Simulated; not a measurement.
# What PBE0-DH and ωB97M-V cost for C8H18O3S

C8H18O3S has 30 atoms, and is taken here with a charge of −1 and with spin multiplicity 2. A run at the ωB97M-V/ANO-RCC-VTZP level (616 basis functions) took 91 s, on one NVIDIA H100 GPU and 11 threads of an AMD EPYC 7R13 (Zen 3).

Neighbour distances: S–O 1.44 to 1.63 Å, C–O 1.43 to 1.44 Å, C–C 1.51 to 1.52 Å, C–H 1.09 to 1.10 Å. Single points, computed with an electronic-structure code.
- ωB97M-V (ANO-RCC-VTZP, 616 functions; restricted open-shell; no search from other starts): 91 s on one NVIDIA H100 GPU and 11 threads of an AMD EPYC 7R13 (Zen 3); energy −940.85407 hartree
- PBE0-DH (STO-3G, 82 functions; 16 frozen orbitals; unrestricted; density fitting): 2.7 s on 11 threads of an AMD EPYC 7R13 (Zen 3); energy −926.91340 hartree

No cost ratio is given, since the runs differ in hardware and settings.

The ωB97M-V/ANO-RCC-VTZP run was launched with `dft run in.yaml --threads 11 --pin off --events-out ev --progress --plain --max-ram 174080MiB --backend cuda --devices 0, --max-vram 75GiB`.

Times are wall-clock times, each measured once on a shared host, where other jobs can slow it. The program was a development build of December 2026, and later builds may differ in speed. Unless noted, its times include a search for a lower state from other starts. Results belong to these settings; their convergence is not shown here.
